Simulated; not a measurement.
# What r²SCAN and CCSD(T) cost for C4H8GeO2

C4H8GeO2 (SMILES O=C(O)[CH]1C[CH2][GeH2]1) has 15 atoms, and is taken here as neutral and with spin multiplicity 1. A run at the CCSD(T)/def2-SVP level (156 basis functions) needed 60 s, on 4 threads of an Arm Neoverse V1. Every run below took under five minutes.

Neighbour distances include: Ge–C 1.97 to 2.01 Å, C–O 1.21 to 1.34 Å, C–C 1.48 to 1.55 Å, Ge–H 1.54 Å. Single points, computed with an electronic-structure code. Each one ran with 4 threads of an Arm Neoverse V1.
- MP2 (def2-TZVPP, 346 functions; 15 frozen orbitals): 12 s; energy −2382.72895 hartree, correlation energy −1.38931 hartree
- CCSD(T) (def2-SVP, 156 functions; 15 frozen orbitals): 60 s; energy −2381.94375 hartree, correlation energy −1.22338 hartree

No cost ratio is given, since the runs differ in settings.

Another geometry was used too. Neighbour distances include: Ge–C 1.99 to 2.01 Å, C–O 1.20 to 1.35 Å, C–C 1.48 to 1.55 Å, Ge–H 1.51 Å. Single point, run with an electronic-structure code. Settings: def2-SVP (156 functions); no search from other starts. r²SCAN-D4 took 2.4 s on 4 threads of an Arm Neoverse V1. Result: energy −2384.02214 hartree.

The CCSD(T)/def2-SVP run was launched with `dft run input.yaml --threads 4 --pin off --max-ram 7830MiB --events-out events.jsonl --progress --plain --runs-dir runs`.

Each time is the wall time of a single run on a shared host, where other jobs can slow it. The times of the program are those of a development build of December 2026. Unless noted, its times include a search for a lower state from other starts. Results belong to these settings; their convergence is not shown here.
